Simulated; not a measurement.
The cost of calculations on C2H6NNa

C2H6NNa has 10 atoms, and is taken here with a charge of +1 and with spin multiplicity 2. A run at the r²SCAN-D4/def2-SVP level (87 basis functions) took 6.0 s, on 2 threads of an Intel Xeon at 2.5 GHz (Skylake/Cascade Lake). Every run below took under ten seconds.

Neighbour distances: C–N 1.34 to 1.43 Å, N–H 1.01 Å, C–H 1.08 to 1.10 Å. No bond of normal length joins C2H6N and Na, which come within 3.20 Å. Single points, run with an electronic-structure code. Settings: unrestricted. Each one ran with 2 threads of an Intel Xeon at 2.5 GHz (Skylake/Cascade Lake).

Method     Basis                    Energy (hartree)  Wall time  Notes
r²SCAN-D4  def2-SVP (87 functions)  −296.35664        6.0 s      no search from other starts
HF         STO-3G (30 functions)    −291.76094        0.75 s

No cost ratio is given, since the runs differ in settings.

The r²SCAN-D4/def2-SVP run was launched with:
    dft run input.yaml --threads 2 --pin off --max-ram 4350MiB --events-out events.jsonl --progress --plain --runs-dir runs

Each time is the wall time of a single run on a host shared with other jobs, which makes it rough. The times of the program are those of a development build of December 2026. Unless noted, its times include a search for a lower state from other starts. Results belong to these settings; their convergence is not shown here.
